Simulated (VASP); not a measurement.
# What PBE and r²SCAN cost for Li3CuS2

The system is a periodic cell of composition Li3CuS2. A run at the r²SCAN level (24 atoms, 5×3×5 k mesh) finished in 7.9 min in VASP, on one NVIDIA H100 GPU and 1 MPI rank on an AMD EPYC 7R13 (Zen 3). Every run below took under ten minutes.

Cell: 24 atoms, space group Pbcn, edges of 5.293, 12.077 and 5.338 Å, angles of 90°, 14.22 Å³ per atom. Single points with forces, stress and field gradients, computed with VASP 6.6.1. Settings: a 5×3×5 k mesh; no spin polarisation. Each run used one NVIDIA H100 GPU and 1 MPI rank on an AMD EPYC 7R13 (Zen 3).
- PBE (plane waves to 650 eV with PAW (Cu, Li_sv, S)): 8.5 min; gap 2.00 eV, pressure 0.4 GPa, largest force 0.069 eV/Å
- r²SCAN (plane waves to 520 eV with PAW (Cu, Li_sv, S)): 7.9 min; gap 2.56 eV, largest force 0.126 eV/Å

No cost ratio is given, since the runs differ in settings. The time of r²SCAN includes a first step with PBE, which took 95 s. A busy host probably lengthened the runs of PBE and r²SCAN.

Each step of the r²SCAN run was launched with `mpirun -np 1 vasp_std > vasp.out`.

Times are wall-clock times, each measured once on a shared host, where other jobs can slow it. Other jobs may have used the GPU too. Gaps are read on the k mesh, which can miss the band edges. The results hold for the settings shown, and need not be converged.
